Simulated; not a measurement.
# GeIF3: results and run times by method

GeIF3 has 5 atoms, and is taken here as neutral and with spin multiplicity 3, which need not be its ground state. A run at the CCSD(T)/def2-SVP level (100 basis functions) finished in 74 s, on 2 threads of an Intel Xeon Platinum 8488C (Sapphire Rapids).

Neighbour distances: Ge–I 3.19 Å, Ge–F 1.73 to 1.75 Å. Single points, run with an electronic-structure code. Settings: unrestricted; core potential. Each one ran with 2 threads of an Intel Xeon Platinum 8488C (Sapphire Rapids).

| Method | Basis | Energy (hartree) | Correlation energy (hartree) | Wall time | Notes |
| --- | --- | --- | --- | --- | --- |
| MP2 | def2-TZVPP (191 functions) | −2672.00918 | −1.45162 | 45 s | 16 frozen orbitals |
| CCSD(T) | def2-SVP (100 functions) | −2670.78144 | −0.89154 | 74 s | 16 frozen orbitals |

No ratio is drawn from the two times, since the runs differ in settings.

The CCSD(T)/def2-SVP run was launched with `dft run input.yaml --threads 2 --pin off --max-ram 5220MiB --events-out events.jsonl --progress --plain --runs-dir runs`.

Each time is the wall time of a single run on a shared host, where other jobs can slow it. The times of the program are those of a development build of December 2026. Unless noted, its times include a search for a lower state from other starts. Results belong to these settings; their convergence is not shown here.
